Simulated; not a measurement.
What HF and r²SCAN cost for C3H3Li

C3H3Li has 7 atoms, and is taken here as neutral and with spin multiplicity 1. A run at the r²SCAN-D4/def2-SVP level (66 basis functions) finished in 1.1 s, on 2 threads of an Arm Neoverse V1. Every run below took under ten seconds.

Neighbour distances: C–C 1.21 to 1.43 Å, Li–C 1.94 to 2.24 Å, C–H 1.05 to 1.09 Å. Single points, computed with an electronic-structure code. Hardware for each run: 2 threads of an Arm Neoverse V1.

Method     Basis                    Energy (hartree)  Wall time  Notes
r²SCAN-D4  def2-SVP (66 functions)  −123.38682        1.1 s      no search from other starts
HF         STO-3G (23 functions)    −121.16226        0.08 s

No ratio is drawn from the two times, since the runs differ in settings.

The r²SCAN-D4/def2-SVP run was launched with:
    dft run input.yaml --threads 2 --pin off --max-ram 4350MiB --events-out events.jsonl --progress --plain --runs-dir runs

Times are wall-clock times, each measured once on a host shared with other jobs, which makes it rough. The program was a development build of December 2026, and later builds may differ in speed. Unless noted, its times include a search for a lower state from other starts. The results hold for the settings shown, and need not be converged.
